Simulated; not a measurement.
# Mg2Zn: results and run times by method

Mg2Zn has 3 atoms, and is taken here with a charge of −1 and with spin multiplicity 4, which need not be its ground state. A run at the CCSD(T)/def2-TZVPPD level (137 basis functions) needed 32 s, on 4 threads of an Arm Neoverse V2, building on an earlier run. Every run below took under a minute.

Neighbour distances: Mg–Zn 2.73 to 3.20 Å, Mg–Mg 2.80 Å. Single points, computed with an electronic-structure code. Settings: unrestricted. Each one ran with 4 threads of an Arm Neoverse V2.

| Method | Basis | Energy (hartree) | Correlation energy (hartree) | Wall time | Notes |
| --- | --- | --- | --- | --- | --- |
| BLYP | def2-TZVPD (121 functions) | −2179.61650 | – | 1.9 s | no search from other starts; started from an earlier run |
| PBE | def2-TZVPD (121 functions) | −2179.01680 | – | 1.6 s | no search from other starts; started from an earlier run |
| B97M-V | def2-TZVPD (121 functions) | −2179.07262 | – | 6.5 s | no search from other starts; started from an earlier run |
| r²SCAN | def2-TZVPD (121 functions) | −2179.45593 | – | 5.5 s | no search from other starts; started from an earlier run |
| HF | STO-3G (36 functions) | −2151.25981 | – | 0.45 s | no search from other starts |
| CAM-B3LYP | def2-TZVPD (121 functions) | −2179.61312 | – | 4.0 s | no search from other starts; started from an earlier run |
| PBE0 | def2-TZVPD (121 functions) | −2179.06512 | – | 18 s | started from an earlier run |
| ωB97M-V | def2-TZVPD (121 functions) | −2179.37773 | – | 14 s | no search from other starts; started from an earlier run |
| B2PLYP | def2-TZVPD (121 functions) | −2179.07170 | – | 3.9 s | 11 frozen orbitals; no search from other starts; started from an earlier run |
| MP2 | def2-TZVPD (121 functions) | −2177.77104 | −0.78455 | 1.6 s | 11 frozen orbitals; no search from other starts; started from an earlier run |
| RPA@PBE | def2-TZVPD (121 functions) | −2178.07248 | −1.14142 | 2.6 s | 11 frozen orbitals; no search from other starts; started from an earlier run |
| CCSD(T) | def2-TZVPPD (137 functions) | −2177.86695 | −0.88044 | 32 s | 11 frozen orbitals; no search from other starts; started from an earlier run |

No ratio to PBE/def2-TZVPD is drawn for the higher levels, because of different settings or a start from an earlier run. The highest filled level lies above zero in at least one run, where the extra charge is then held only by the finite basis. ⟨S²⟩ of the unrestricted determinant reaches 4.80, against 3.75 for a pure spin state.

The CCSD(T)/def2-TZVPPD run was launched with `dft run in.yaml --threads 4 --pin off --events-out ev --progress --plain --max-ram 3916MiB`.

Times are wall-clock times, each measured once on a host shared with other jobs, which makes it rough. The program was a development build of December 2026, and later builds may differ in speed. Unless noted, its times include a search for a lower state from other starts. Results belong to these settings; their convergence is not shown here.
